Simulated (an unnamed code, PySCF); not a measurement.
C3H8BNO3: results and run times by method

C3H8BNO3 (SMILES CC(=O)NCB(O)O) has 16 atoms, and is taken here as neutral and with spin multiplicity 1. A run at the CCSD(T)/def2-SVP level (152 basis functions) needed 48 s in the unnamed code, on 4 threads of an Arm Neoverse V1.

Neighbour distances include: C–O 1.23 Å, C–N 1.35 to 1.46 Å, B–O 1.34 to 1.36 Å, C–C 1.51 Å. Single points, computed with the unnamed code. Hardware for each run: 4 threads of an Arm Neoverse V1.

Method   Basis                       Energy (hartree)  Correlation energy (hartree)  Wall time  Notes
MP2      def2-TZVPP (360 functions)  −423.82090        −1.51318                      9.9 s      8 frozen orbitals
CCSD(T)  def2-SVP (152 functions)    −423.11488        −1.30040                      48 s       8 frozen orbitals

No ratio is drawn from the two times, since the runs differ in settings.

Another geometry was used too. Neighbour distances include: C–O 1.22 Å, C–N 1.34 to 1.46 Å, B–O 1.34 to 1.35 Å, C–C 1.51 Å. NMR calculation with field gradients, run with PySCF 2.14.0 (with in-house routines). Settings: pcSseg-1 (176 functions); density fitting; PBE0. Result: mean C shielding 109.3 ppm, mean H shielding 28.13 ppm, HOMO–LUMO gap 7.80 eV.

Neighbour distances include: C–O 1.22 Å, C–N 1.34 to 1.46 Å, B–O 1.34 to 1.35 Å, C–C 1.51 Å. Single point, run with the unnamed code. Settings: def2-SVP (152 functions); no search from other starts. r²SCAN-D4 took 2.0 s on 4 threads of an Arm Neoverse V1. Result: energy −424.01165 hartree.

The CCSD(T)/def2-SVP run was launched with:
    dft run input.yaml --threads 4 --pin off --max-ram 7830MiB --events-out events.jsonl --progress --plain --runs-dir runs

Times are wall-clock times, each measured once on a shared host, where other jobs can slow it. The unnamed code was a development build of December 2026, and later builds may differ in speed. Unless noted, its times include a search for a lower state from other starts. The results hold for the settings shown, and need not be converged.
